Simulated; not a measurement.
# The cost of calculations on W2N6H12

W2N6H12 has 20 atoms, and is taken here with a charge of +1 and with spin multiplicity 2. A run at the PBE0-D4/def2-TZVP level (338 basis functions) needed 5.8 min, on 4 threads of an Arm Neoverse V1. Every run below took under ten minutes.

Neighbour distances: W–W 2.28 Å, W–N 1.98 Å, N–H 1.02 Å. Single points, computed with an electronic-structure code. Settings: def2-TZVP (338 functions); unrestricted; no search from other starts; core potential. Each run used 4 threads of an Arm Neoverse V1.
- LDA (started from an earlier run): 24 s; energy −467.10527 hartree
- PBE-D4 (started from an earlier run): 78 s; energy −469.74789 hartree
- PBE0-D4: 5.8 min; energy −469.62633 hartree

No ratio to PBE-D4 is drawn for PBE0-D4, since the runs differ in settings.

The PBE0-D4 run was launched with `dft run in.yaml --threads 4 --pin off --events-out ev --progress --plain --max-ram 4787MiB`.

Times are wall-clock times, each measured once on a shared host, where other jobs can slow it. The times of the program are those of a development build of December 2026. Results belong to these settings; their convergence is not shown here.
